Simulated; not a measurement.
# What PBE and CCSD(T) cost for Si2H2O

Si2H2O has 5 atoms, and is taken here as neutral and with spin multiplicity 1. A run at the CCSD(T)/def2-TZVPP level (143 basis functions) needed 8.5 s, on 2 threads of an Arm Neoverse V2.

Neighbour distances: Si–Si 2.22 Å, Si–O 1.51 Å, Si–H 1.57 Å. Single points, run with an electronic-structure code. Settings: def2-TZVPP (143 functions). Hardware for each run: 2 threads of an Arm Neoverse V2.
- PBE-D4: 1.1 s; energy −655.05848 hartree
- r²SCAN-D4: 2.6 s; energy −655.33145 hartree
- B3LYP-D4: 1.4 s; energy −655.46654 hartree
- PBE0-D4: 1.4 s; energy −655.09650 hartree, HOMO–LUMO gap 6.26 eV
- ωB97M-V: 4.7 s; energy −655.35838 hartree
- CCSD(T) (11 frozen orbitals): 8.5 s; energy −654.39385 hartree, correlation energy −0.51946 hartree

With matching settings and hardware, r²SCAN-D4 took about 2.4 times as long as PBE-D4, ωB97M-V about 4.5 times and CCSD(T) about 8.1 times.

The CCSD(T) run was launched with `dft run in.yaml --threads 2 --pin off --events-out ev --progress --plain --max-ram 4352MiB`.

Times are wall-clock times, each measured once on a shared host, where other jobs can slow it. The times of the program are those of a development build of December 2026. Unless noted, its times include a search for a lower state from other starts. The results hold for the settings shown, and need not be converged.
